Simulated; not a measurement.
Timings for TiHO: PBE, CCSDT(Q) and more

TiHO has 3 atoms, and is taken here with a charge of +1 and with spin multiplicity 7, which need not be its ground state. A run at the CCSDT(Q)/def2-TZVPP level (109 basis functions) finished in 90 s, on one NVIDIA H100 GPU and 2 threads of an AMD EPYC 7R13 (Zen 3). Every run below took under five minutes.

Neighbour distances: Ti–O 2.21 Å, O–H 0.98 Å. Single points, computed with an electronic-structure code. Settings: unrestricted.

Method    Basis                       Energy (hartree)  Correlation energy (hartree)  Wall time  Hardware                                            Notes
LDA       def2-TZVPP (109 functions)  −921.97843        –                             9.0 s      1 × NVIDIA H100 + 2 threads, AMD EPYC 7R13 (Zen 3)
PBE       def2-TZVPP (109 functions)  −924.29728        –                             21 s       1 × NVIDIA H100 + 2 threads, AMD EPYC 7R13 (Zen 3)
r²SCAN    def2-TZVPP (109 functions)  −924.54867        –                             17 s       1 × NVIDIA H100 + 2 threads, AMD EPYC 7R13 (Zen 3)  also forces
HF        def2-TZVPP (109 functions)  −923.34960        –                             29 s       1 thread, AMD EPYC 7R13 (Zen 3)
B3LYP     def2-TZVPP (109 functions)  −924.62324        –                             9.5 s      1 × NVIDIA H100 + 2 threads, AMD EPYC 7R13 (Zen 3)
PBE0      def2-TZVPP (109 functions)  −924.33529        –                             13 s       1 × NVIDIA H100 + 2 threads, AMD EPYC 7R13 (Zen 3)  also forces
ωB97M-V   def2-TZVPP (109 functions)  −924.52019        –                             17 s       1 × NVIDIA H100 + 2 threads, AMD EPYC 7R13 (Zen 3)  also forces
B2PLYP    def2-TZVPP (109 functions)  −924.30452        –                             10 s       1 × NVIDIA H100 + 2 threads, AMD EPYC 7R13 (Zen 3)  10 frozen orbitals
RPA@PBE   def2-TZVPP (109 functions)  −923.72525        −0.40901                      13 s       1 × NVIDIA H100 + 2 threads, AMD EPYC 7R13 (Zen 3)  10 frozen orbitals
CCSD(T)   def2-TZVPP (109 functions)  −923.56223        −0.21262                      33 s       1 × NVIDIA H100 + 2 threads, AMD EPYC 7R13 (Zen 3)  10 frozen orbitals
CCSD(T)   def2-QZVPP (180 functions)  −923.59796        −0.22817                      49 s       1 × NVIDIA H100 + 2 threads, AMD EPYC 7R13 (Zen 3)  10 frozen orbitals
CCSDT(Q)  def2-TZVPP (109 functions)  −923.56332        −0.21371                      90 s       1 × NVIDIA H100 + 2 threads, AMD EPYC 7R13 (Zen 3)  10 frozen orbitals

No ratio to PBE/def2-TZVPP is drawn for the higher levels, because of different settings or searches for a lower state. CCSDT(Q)/def2-TZVPP lies 1.09 millihartree below CCSD(T)/def2-TZVPP. A busy host probably lengthened the run of CCSD(T)/def2-TZVPP.

The CCSDT(Q)/def2-TZVPP run was launched with:
    dft run in.yaml --threads 2 --pin off --events-out ev --progress --plain --max-ram 24576MiB --backend cuda --devices 0, --max-vram 18GiB

Times are wall-clock times, each measured once on a shared host, where other jobs can slow it. Other jobs may have used the GPU too. The program was a development build of December 2026, and later builds may differ in speed. Unless noted, its times include a search for a lower state from other starts. Results belong to these settings; their convergence is not shown here.
